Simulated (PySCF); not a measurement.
# Timings for C7H5CeN2: BP86 and r²SCAN

C7H5CeN2 has 15 atoms, and is taken here with a charge of −1 and with spin multiplicity 1. A run at the r²SCAN level (182 basis functions) finished in 17 s in PySCF, on 4 threads of an Arm Neoverse V2, building on an earlier run. Every run below took under a minute.

Neighbour distances: Ce–C 2.75 to 2.97 Å, C–N 1.17 Å, C–C 1.41 to 1.42 Å, C–H 1.09 Å. Single points with forces, computed with PySCF 2.14.0. Settings: Ce lcecp-0-SVP with ECP48, C def2-SVP, H def2-SVP, N def2-SVP (182 functions); density fitting; 2 f electrons in the core, outside the multiplicity; started from an earlier run. Hardware for each run: 4 threads of an Arm Neoverse V2.

| Method | Energy (hartree) | HOMO–LUMO gap (eV) | Wall time |
| --- | --- | --- | --- |
| BP86 | −405.79364 | 3.91 | 10 s |
| r²SCAN | −405.53282 | 4.29 | 17 s |

No cost ratio is given, because of a start from an earlier run.

The r²SCAN run was launched with `OMP_NUM_THREADS=4 python run.py`.

Times are wall-clock times, each measured once on a host shared with other jobs, which makes it rough. Results belong to these settings; their convergence is not shown here.
